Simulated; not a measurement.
# CH5AsMg at 2 levels of theory: results, times and hardware

CH5AsMg has 8 atoms, and is taken here as neutral and with spin multiplicity 1. A geometry optimisation at the PBE0-D4/def2-SVP level (89 basis functions) needed 43 s, on 1 thread of an Arm Neoverse V1.

Neighbour distances at the start include: Mg–As 3.16 Å, C–As 1.96 Å, Mg–C 2.11 Å, As–H 1.54 Å. Geometry optimisations, computed with an electronic-structure code. Settings: def2-SVP (89 functions).

| Method | Energy (hartree) | Dipole (D) | Wall time | Hardware |
| --- | --- | --- | --- | --- |
| LDA | −2472.00226 | 1.01 | 6.6 s | 1 thread, AMD EPYC 9R45 (Zen 5) |
| PBE0-D4 | −2476.22375 | 1.04 | 43 s | 1 thread, Arm Neoverse V1 |

No cost ratio is given, since the runs differ in hardware.

The PBE0-D4 run was launched with `dft run input.yaml --threads 1 --pin off --max-ram 2048MiB --backend cpu --events-out ev --progress --plain --runs-dir out`.

Each time is the wall time of a single run on a shared host, where other jobs can slow it. The times of the program are those of a development build of December 2026. Unless noted, its times include a search for a lower state from other starts. The results hold for the settings shown, and need not be converged.
